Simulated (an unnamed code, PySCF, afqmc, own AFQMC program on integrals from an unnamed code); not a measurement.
# What PBE and CCSD(T) cost for BH3

BH3 has 4 atoms, and is taken here with a charge of +1 and with spin multiplicity 2. A run at the CCSD(T)/def2-QZVPP level (147 basis functions) finished in 4.5 s in the unnamed code, on 4 threads of an Arm Neoverse V1.

Neighbour distances: B–H 1.19 to 1.28 Å. Single points, run with the unnamed code.

| Method | Basis | Energy (hartree) | Correlation energy (hartree) | Wall time | Hardware | Notes |
| --- | --- | --- | --- | --- | --- | --- |
| PBE | aug-cc-pVDZ (50 functions) | −26.06964 | – | 1.0 s | 1 thread, AMD EPYC 7R13 (Zen 3) | unrestricted |
| B97M-V | aug-cc-pVDZ (50 functions) | −26.12805 | – | 2.2 s | 1 thread, AMD EPYC 7R13 (Zen 3) | unrestricted |
| r²SCAN | aug-cc-pVDZ (50 functions) | −26.10214 | – | 1.1 s | 1 thread, AMD EPYC 7R13 (Zen 3) | unrestricted |
| HF | aug-cc-pVDZ (50 functions) | −25.93340 | – | 0.22 s | 1 thread, AMD EPYC 7R13 (Zen 3) | unrestricted |
| B3LYP | aug-cc-pVDZ (50 functions) | −26.12815 | – | 0.79 s | 1 thread, AMD EPYC 7R13 (Zen 3) | unrestricted |
| PBE0 | aug-cc-pVDZ (50 functions) | −26.08038 | – | 0.64 s | 1 thread, AMD EPYC 7R13 (Zen 3) | unrestricted |
| ωB97M-V | aug-cc-pVDZ (50 functions) | −26.09131 | – | 2.2 s | 1 thread, AMD EPYC 7R13 (Zen 3) | unrestricted |
| B2PLYP | aug-cc-pVDZ (50 functions) | −26.08331 | – | 0.86 s | 1 thread, AMD EPYC 7R13 (Zen 3) | 1 frozen orbital; unrestricted |
| MP2 | STO-3G (8 functions) | −25.62991 | −0.03484 | 0.06 s | 1 thread, Arm Neoverse V2 | 1 frozen orbital; restricted open-shell |
| RPA@PBE | aug-cc-pVDZ (50 functions) | −26.10379 | −0.17540 | 1.5 s | 1 thread, AMD EPYC 7R13 (Zen 3) | 1 frozen orbital; unrestricted |
| FIC-NEVPT4(SD)(5,4) | cc-pVDZ (29 functions) | −26.02370 | – | 0.60 s | 1 thread, Intel Xeon Platinum 8259CL (Cascade Lake) | frozen core; restricted open-shell |
| CCSD(T) | aug-cc-pVDZ (50 functions) | −26.03088 | −0.09748 | 1.0 s | 1 thread, AMD EPYC 7R13 (Zen 3) | 1 frozen orbital; unrestricted |
| CCSD(T) | def2-QZVPP (147 functions) | −26.05848 | −0.11510 | 4.5 s | 4 threads, Arm Neoverse V1 | 1 frozen orbital; unrestricted |
| CCSDT(Q) | aug-cc-pVDZ (50 functions) | −26.03137 | −0.09798 | 13 s | 1 thread, AMD EPYC 7R13 (Zen 3) | 1 frozen orbital; unrestricted |
| CCSDTQ | aug-cc-pVDZ (50 functions) | −26.03138 | −0.09798 | 15 s | 1 × NVIDIA H100 + 2 threads, AMD EPYC 7R13 (Zen 3) | 1 frozen orbital; unrestricted |
| full CI | aug-cc-pVDZ (50 functions) | −26.03136 | – | 16 s | 1 × NVIDIA H100 + 2 threads, AMD EPYC 7R13 (Zen 3) | 1 frozen orbital; restricted open-shell |

No ratio to PBE/aug-cc-pVDZ is drawn for the higher levels, because of different hardware or settings or searches for a lower state. CCSDTQ/aug-cc-pVDZ lies 0.50 millihartree below CCSD(T)/aug-cc-pVDZ.

The geometry is the same as above. Single point, computed with afqmc (an in-house AFQMC program). Settings: cc-pVDZ (29 functions); unrestricted; 5 correlated electrons; integrals made beforehand. AFQMC/CISD (phaseless, with the CISD trial state; statistical error 0.13 millihartree) result: energy −26.02744 hartree.

Another geometry was used too. Neighbour distances: B–H 1.16 Å. Single points, run with PySCF 2.14.0. Settings: 6-31G (15 functions); unrestricted. Each one ran with 1 thread of an Arm Neoverse V1.

| Method | Energy (hartree) | Correlation energy (hartree) | Notes |
| --- | --- | --- | --- |
| PBE | −26.05615 | – |  |
| r²SCAN | −26.08440 | – |  |
| B3LYP | −26.11739 | – |  |
| B2PLYP | −26.05808 | – | 1 frozen orbital |
| MP2 | −25.95436 | −0.04203 | 1 frozen orbital |
| CISD | −25.97039 | −0.05806 | 1 frozen orbital |
| CCSD(T) | −25.97205 | −0.05971 | 1 frozen orbital |

MP2 gives 70 % of the correlation energy of CCSD(T).

Another geometry was used too. Neighbour distances: B–H 1.17 to 1.28 Å. Single points, run with the unnamed code. Settings: unrestricted.

| Method | Basis | Energy (hartree) | Correlation energy (hartree) | Wall time | Hardware | Notes |
| --- | --- | --- | --- | --- | --- | --- |
| PBE | cc-pVTZ (72 functions) | −26.11881 | – | 0.75 s | 1 thread, Arm Neoverse V1 |  |
| CCSD(T) | def2-TZVPPD (88 functions) | −26.09458 | −0.10584 | 11 s | 1 × NVIDIA H100 + 1 thread, AMD EPYC 7R13 (Zen 3) | 1 frozen orbital |

No ratio is drawn from the two times, since the runs differ in hardware and settings. A busy host probably lengthened the run of CCSD(T)/def2-TZVPPD.

The CCSD(T)/def2-QZVPP run was launched with `dft run in.yaml --threads 4 --pin off --events-out ev --progress --plain --max-ram 9574MiB`.

Each time is the wall time of a single run on a shared host, where other jobs can slow it. Other jobs may have used the GPU too. The unnamed code was a development build of December 2026, and later builds may differ in speed. Unless noted, its times include a search for a lower state from other starts. Results belong to these settings; their convergence is not shown here.
